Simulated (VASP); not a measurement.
The cost of calculations on CoPt3O6

The system is a crystal of composition CoPt3O6. A run at the r²SCAN level (10 atoms, 4×4×6 k mesh) needed 21 min in VASP, with 1 MPI rank on an Intel Xeon (Emerald Rapids).

Cell: 10 atoms, space group Cmmm, edges of 6.091, 6.091 and 3.195 Å, angles of 90°, 90° and 109.2°, 11.20 Å³ per atom. Single points with forces, stress and populations, run with VASP 6.6.1. Settings: spin-polarised.

Method  Basis                    k mesh  Gap (eV)  Pressure (GPa)  Largest force (eV/Å)  Net moment (μB)  Wall time  Hardware                                          Notes
PBE     PAW (Co, O, Pt), 600 eV  3×3×6   –         5.7             0.195                 2.92             5.6 min    1 MPI rank, Intel Xeon Platinum 8375C (Ice Lake)  also fields on a grid
PBEsol  PAW (Co, O, Pt), 600 eV  4×4×6   none      −3.4            0.116                 2.97             8.1 min    1 MPI rank, AMD EPYC (Zen 5)                      also fields on a grid
r²SCAN  PAW (Co, O, Pt), 660 eV  4×4×6   0.34      0.0             0.006                 3.00             21 min     1 MPI rank, Intel Xeon (Emerald Rapids)

No ratio to PBE is drawn for r²SCAN, since the runs differ in hardware and settings. The time of r²SCAN includes a first step with PBE, which took 7.9 min.

Each step of the r²SCAN run was launched with:
    mpirun -np 1 vasp_std > vasp.out

Times are wall-clock times, each measured once on a host shared with other jobs, which makes it rough. Gaps are read on the k mesh, which can miss the band edges. Results belong to these settings; their convergence is not shown here.
